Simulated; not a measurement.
# What PBE and CCSD(T) cost for KSi2H6

KSi2H6 has 9 atoms, and is taken here with a charge of +1 and with spin multiplicity 1. A run at the CCSD(T)/def2-TZVPPD level (234 basis functions) took 54 s, on 4 threads of an Arm Neoverse V1.

Neighbour distances: K–Si 3.92 Å, Si–Si 2.34 Å, Si–H 1.48 to 1.50 Å. Single points, run with an electronic-structure code. Hardware for each run: 4 threads of an Arm Neoverse V1.

| Method | Basis | Energy (hartree) | Correlation energy (hartree) | HOMO–LUMO gap (eV) | Wall time | Notes |
| --- | --- | --- | --- | --- | --- | --- |
| PBE-D4 | def2-TZVPPD (234 functions) | −1181.82067 | – | – | 2.9 s |  |
| revPBE-D4 | def2-TZVPPD (234 functions) | −1182.14726 | – | – | 2.2 s |  |
| B97M-V | def2-TZVPPD (234 functions) | −1182.05062 | – | – | 11 s |  |
| r²SCAN-D4 | def2-TZVPPD (234 functions) | −1182.25858 | – | – | 4.9 s |  |
| HF | STO-3G (37 functions) | −1167.71320 | – | – | 0.10 s |  |
| B3LYP-D4 | def2-TZVPPD (234 functions) | −1182.42742 | – | – | 3.6 s |  |
| PBE0-D4 | def2-TZVPPD (234 functions) | −1181.93488 | – | 6.46 | 3.6 s |  |
| ωB97M-V | def2-TZVPPD (234 functions) | −1182.25710 | – | – | 12 s |  |
| B2PLYP | def2-TZVPPD (234 functions) | −1181.95072 | – | – | 6.5 s | 15 frozen orbitals |
| MP2 | def2-QZVPPD (420 functions) | −1180.89352 | −0.48452 | – | 18 s | 15 frozen orbitals |
| CCSD(T) | def2-TZVPPD (234 functions) | −1180.87177 | −0.49196 | – | 54 s | 15 frozen orbitals |

With matching settings and hardware, ωB97M-V/def2-TZVPPD took about 4.0 times as long as PBE-D4/def2-TZVPPD, B2PLYP/def2-TZVPPD about 2.2 times and CCSD(T)/def2-TZVPPD about 18 times. No ratio to PBE-D4/def2-TZVPPD is drawn for MP2/def2-QZVPPD, since the runs differ in settings.

The CCSD(T)/def2-TZVPPD run was launched with `dft run in.yaml --threads 4 --pin off --events-out ev --progress --plain --max-ram 9574MiB`.

Times are wall-clock times, each measured once on a shared host, where other jobs can slow it. The times of the program are those of a development build of December 2026. Unless noted, its times include a search for a lower state from other starts. Results belong to these settings; their convergence is not shown here.
